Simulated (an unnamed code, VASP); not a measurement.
# What r²SCAN cost for Sn2GeTe3

The system is a crystal of composition Sn2GeTe3. A relaxation of cell and atoms at the r²SCAN+rVV10 level (6 atoms, 8×8×8 k mesh) took 2.4 min in the unnamed code, on 2 threads of an Intel Xeon 6975P-C (Granite Rapids).

Starting cell: 6 atoms, space group Immm, edges of 9.220 Å, angles of 155.2°, 146.9° and 41.8°, 29.85 Å³ per atom. Relaxation of cell and atoms, run with the unnamed code. Settings: plane waves to 500 eV with PAW; an 8×8×8 k mesh; no spin polarisation. r²SCAN+rVV10 took 2.4 min on 2 threads of an Intel Xeon 6975P-C (Granite Rapids). Result: relaxed volume 30.59 Å³/atom, no gap.

The cell is the same as at the start above. Single point with forces and stress, run with VASP 6.6.1. Settings: plane waves to 500 eV with PAW (Ge_d, Sn_d, Te); a 6×6×6 k mesh; no spin polarisation; PBEsol. Result: no gap, pressure 0.0 GPa.

The r²SCAN+rVV10 run was launched with `dft run input.yaml --threads 2 --pin off --max-ram 2211MiB --backend cpu --events-out ev --progress --plain --runs-dir out`.

Times are wall-clock times, each measured once on a host shared with other jobs, which makes it rough. The unnamed code was a development build of December 2026, and later builds may differ in speed. The results hold for the settings shown, and need not be converged.
